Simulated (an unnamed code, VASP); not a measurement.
Timings for SiO2: PBE, r²SCAN and more

The system is a periodic cell of composition SiO2. A run at the r²SCAN level (24 atoms, 4×4×4 k mesh) needed 8.7 s in the unnamed code, on 4 threads of an Intel Xeon Platinum 8488C (Sapphire Rapids).

Cell: 24 atoms, space group Ia-3, edges of 7.315 Å, angles of 109.5°, 12.56 Å³ per atom. Single points with forces and stress, run with the unnamed code. Settings: a 4×4×4 k mesh; no spin polarisation.

Method  Basis        Gap (eV)  Pressure (GPa)  Largest force (eV/Å)  Wall time  Hardware                                                 Notes
LDA     PAW, 420 eV  5.69      −2.0            0.091                 8.8 s      4 threads, Intel Xeon at 2.5 GHz (Skylake/Cascade Lake)
PBE     PAW, 420 eV  5.90      5.6             0.310                 17 s       1 thread, Intel Xeon Platinum 8259CL (Cascade Lake)      also populations and field gradients
r²SCAN  PAW, 500 eV  6.59      0.0             0.008                 8.7 s      4 threads, Intel Xeon Platinum 8488C (Sapphire Rapids)

No ratio to PBE is drawn for r²SCAN, since the runs differ in hardware and settings.

The starting cell is the same as above. Relaxation of cell and atoms, computed with VASP 6.6.1. Settings: plane waves to 600 eV with PAW (O, Si); a 4×4×4 k mesh; no spin polarisation. r²SCAN result: relaxed volume 12.55 Å³/atom, gap 6.60 eV.

The r²SCAN (unnamed code) run was launched with:
    dft run input.yaml --threads 4 --pin off --max-ram 10240MiB --backend cpu --events-out ev --progress --plain --runs-dir out

Times are wall-clock times, each measured once on a host shared with other jobs, which makes it rough. The unnamed code was a development build of December 2026, and later builds may differ in speed. Gaps are read on the k mesh, which can miss the band edges. Results belong to these settings; their convergence is not shown here.
